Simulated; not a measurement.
# C6H7Cl: results and run times by method

C6H7Cl (SMILES C=C1C(Cl)=CC1C) has 14 atoms, and is taken here as neutral and with spin multiplicity 1. A run at the r²SCAN-D4/def2-SVP level (137 basis functions) finished in 2.2 s, on 4 threads of an Arm Neoverse V1. Every run below took under ten seconds.

Neighbour distances: C–Cl 1.71 Å, C–C 1.32 to 1.53 Å, C–H 1.07 to 1.09 Å. Single points, run with an electronic-structure code. Each one ran with 4 threads of an Arm Neoverse V1.

| Method | Basis | Energy (hartree) | Wall time | Notes |
| --- | --- | --- | --- | --- |
| r²SCAN-D4 | def2-SVP (137 functions) | −692.49243 | 2.2 s | no search from other starts |
| HF | STO-3G (46 functions) | −682.98793 | 0.20 s |  |

No ratio is drawn from the two times, since the runs differ in settings.

The r²SCAN-D4/def2-SVP run was launched with `dft run input.yaml --threads 4 --pin off --max-ram 7830MiB --events-out events.jsonl --progress --plain --runs-dir runs`.

Times are wall-clock times, each measured once on a shared host, where other jobs can slow it. The times of the program are those of a development build of December 2026. Unless noted, its times include a search for a lower state from other starts. Results belong to these settings; their convergence is not shown here.
